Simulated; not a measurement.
The cost of calculations on Nb7

Nb7 has 7 atoms, and is taken here with a charge of −1 and with spin multiplicity 1. A run at the RPA@PBE/def2-TZVPD level (280 basis functions) took 16 s, on 4 threads of an Intel Xeon 6975P-C (Granite Rapids), building on an earlier run. Every run below took under a minute.

Neighbour distances: Nb–Nb 2.44 to 4.07 Å. Single points, computed with an electronic-structure code. Settings: no search from other starts. Each one ran with 4 threads of an Intel Xeon 6975P-C (Granite Rapids).

Method     Basis                       Energy (hartree)  Correlation energy (hartree)  HOMO–LUMO gap (eV)  Wall time  Notes
LDA        def2-TZVPD (280 functions)  −398.27502        –                             0.46                2.5 s      core potential; started from an earlier run
PBE-D4     def2-TZVPD (280 functions)  −399.11804        –                             0.47                4.1 s      core potential; started from an earlier run
r²SCAN-D4  def2-TZVPD (280 functions)  −399.06173        –                             0.57                11 s       core potential; started from an earlier run; also forces
HF         STO-3G (189 functions)      −26011.61092      –                             7.25                15 s
PBE0-D4    def2-TZVPD (280 functions)  −398.73525        –                             1.59                9.0 s      core potential; started from an earlier run
B2PLYP     def2-TZVPD (280 functions)  −398.34962        –                             –                   20 s       no frozen orbitals; core potential; started from an earlier run
MP2        def2-TZVPD (280 functions)  −397.79695        −3.77054                      –                   43 s       no frozen orbitals; core potential; started from an earlier run
RPA@PBE    def2-TZVPD (280 functions)  −398.05267        −4.17303                      –                   16 s       no frozen orbitals; core potential; started from an earlier run

No ratio to PBE-D4/def2-TZVPD is drawn for the higher levels, because of different settings or a start from an earlier run. The highest filled level lies above zero in at least one run, where the extra charge is then held only by the finite basis.

The RPA@PBE/def2-TZVPD run was launched with:
    dft run in.yaml --threads 4 --pin off --events-out ev --progress --plain --max-ram 4787MiB

Each time is the wall time of a single run on a shared host, where other jobs can slow it. The times of the program are those of a development build of December 2026. The results hold for the settings shown, and need not be converged.
